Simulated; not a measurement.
# C3H10OSi2: results and run times by method

C3H10OSi2 (SMILES [SiH3]C1CC([SiH3])O1) has 16 atoms, and is taken here as neutral and with spin multiplicity 1. A run at the CCSD(T)/def2-SVP level (142 basis functions) took 41 s, on 2 threads of an Arm Neoverse V2. Every run below took under a minute.

Neighbour distances include: Si–C 1.90 Å, C–O 1.46 Å, C–C 1.55 Å, Si–H 1.49 to 1.50 Å. Single points, run with an electronic-structure code. Each run used 2 threads of an Arm Neoverse V2.

| Method | Basis | Energy (hartree) | Correlation energy (hartree) | Wall time | Notes |
| --- | --- | --- | --- | --- | --- |
| MP2 | def2-TZVPP (348 functions) | −773.17765 | −0.99351 | 18 s | 14 frozen orbitals |
| CCSD(T) | def2-SVP (142 functions) | −772.66367 | −0.90504 | 41 s | 14 frozen orbitals |

No ratio is drawn from the two times, since the runs differ in settings.

Another geometry was used too. Neighbour distances include: Si–C 1.90 Å, C–O 1.45 Å, C–C 1.53 Å, Si–H 1.46 to 1.47 Å. Single point, run with an electronic-structure code. Settings: def2-SVP (142 functions); no search from other starts. r²SCAN-D4 took 3.6 s on 2 threads of an Arm Neoverse V2. Result: energy −773.98145 hartree, HOMO–LUMO gap 5.66 eV.

The CCSD(T)/def2-SVP run was launched with `dft run input.yaml --threads 2 --pin off --max-ram 5220MiB --events-out events.jsonl --progress --plain --runs-dir runs`.

Times are wall-clock times, each measured once on a host shared with other jobs, which makes it rough. The times of the program are those of a development build of December 2026. Unless noted, its times include a search for a lower state from other starts. Results belong to these settings; their convergence is not shown here.
